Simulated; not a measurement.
# Au4Si: results and run times by method

Au4Si has 5 atoms, and is taken here as neutral and with spin multiplicity 1. A run at the CCSD(T)/def2-SVP level (146 basis functions) finished in 3.3 min, on 4 threads of an Intel Xeon Platinum 8259CL (Cascade Lake), building on an earlier run.

Neighbour distances: Au–Au 2.61 to 3.35 Å, Au–Si 2.29 to 2.35 Å. Single points, computed with an electronic-structure code. Settings: no search from other starts; core potential; started from an earlier run. Hardware for each run: 4 threads of an Intel Xeon Platinum 8259CL (Cascade Lake).

| Method | Basis | Energy (hartree) | Correlation energy (hartree) | HOMO–LUMO gap (eV) | Dipole (D) | Wall time | Notes |
| --- | --- | --- | --- | --- | --- | --- | --- |
| PBE-D4 | def2-TZVP (197 functions) | −832.59118 | – | 0.98 | 2.10 | 4.8 s | also forces |
| r²SCAN-D4 | def2-TZVP (197 functions) | −832.76059 | – | 1.17 | – | 9.0 s |  |
| B3LYP-D4 | def2-TZVP (197 functions) | −832.76977 | – | 2.06 | – | 7.5 s |  |
| PBE0-D4 | def2-TZVP (197 functions) | −832.40246 | – | 2.34 | – | 7.5 s |  |
| r²SCAN0-D4 | def2-TZVP (197 functions) | −832.49299 | – | 2.48 | – | 13 s |  |
| CCSD(T) | def2-SVP (146 functions) | −829.53588 | −1.53900 | – | – | 3.3 min | 5 frozen orbitals |

No ratio to PBE-D4/def2-TZVP is drawn for the higher levels, since the runs differ in settings.

The CCSD(T)/def2-SVP run was launched with `dft run in.yaml --threads 4 --pin off --events-out ev --progress --plain --max-ram 8704MiB`.

Each time is the wall time of a single run on a shared host, where other jobs can slow it. The program was a development build of December 2026, and later builds may differ in speed. The results hold for the settings shown, and need not be converged.
